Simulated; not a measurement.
# BSiNH5OCl: results and run times by method

BSiNH5OCl has 10 atoms, and is taken here with a charge of +1 and with spin multiplicity 2. A run at the revPBE0-D3(BJ)/def2-TZVPD level (248 basis functions) finished in 4.1 s, on 4 threads of an Arm Neoverse V1. Every run below took under a minute.

Neighbour distances include: B–Cl 1.78 Å, Si–O 1.64 Å, B–O 1.36 Å, B–N 1.40 Å. Single points, run with an electronic-structure code. Settings: unrestricted. Hardware for each run: 4 threads of an Arm Neoverse V1.

| Method | Basis | Energy (hartree) | Wall time | Notes |
| --- | --- | --- | --- | --- |
| BLYP | cc-pVTZ-DK (228 functions) | −909.50758 | 24 s | also forces |
| revPBE0-D3(BJ) | def2-TZVPD (248 functions) | −907.22860 | 4.1 s | no search from other starts; density fitting |

No cost ratio is given, since the runs differ in settings.

The revPBE0-D3(BJ)/def2-TZVPD run was launched with `dft run in.yaml --threads 4 --pin off --events-out ev --progress --plain --max-ram 10444MiB`.

Times are wall-clock times, each measured once on a host shared with other jobs, which makes it rough. The program was a development build of December 2026, and later builds may differ in speed. Unless noted, its times include a search for a lower state from other starts. Results belong to these settings; their convergence is not shown here.
